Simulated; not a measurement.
# Timings for CH4BClSi: PBE, CCSD(T) and more

CH4BClSi has 8 atoms, and is taken here as neutral and with spin multiplicity 1. A run at the CCSD(T)/def2-TZVPP level (202 basis functions) needed 64 s, on 2 threads of an Arm Neoverse V2. Every run below took under five minutes.

Neighbour distances include: B–Cl 1.76 Å, Si–C 1.91 Å, B–Si 2.00 Å, C–H 1.09 to 1.10 Å. Single points, run with an electronic-structure code. Settings: def2-TZVPP (202 functions). Each one ran with 2 threads of an Arm Neoverse V2.

| Method | Energy (hartree) | Correlation energy (hartree) | HOMO–LUMO gap (eV) | Wall time | Notes |
| --- | --- | --- | --- | --- | --- |
| PBE-D4 | −814.63219 | – | – | 2.5 s |  |
| r²SCAN-D4 | −814.96008 | – | – | 5.5 s |  |
| B3LYP-D4 | −815.11776 | – | – | 2.9 s |  |
| PBE0-D4 | −814.70733 | – | 3.56 | 3.7 s |  |
| ωB97M-V | −814.98253 | – | – | 12 s |  |
| CCSD(T) | −813.96714 | −0.64442 | – | 64 s | 12 frozen orbitals |

At the same numerical settings on the same kind of machine, r²SCAN-D4 took about 2.2 times as long as PBE-D4, ωB97M-V about 4.7 times and CCSD(T) about 26 times.

The CCSD(T) run was launched with `dft run in.yaml --threads 2 --pin off --events-out ev --progress --plain --max-ram 4352MiB`.

Times are wall-clock times, each measured once on a host shared with other jobs, which makes it rough. The times of the program are those of a development build of December 2026. Unless noted, its times include a search for a lower state from other starts. The results hold for the settings shown, and need not be converged.
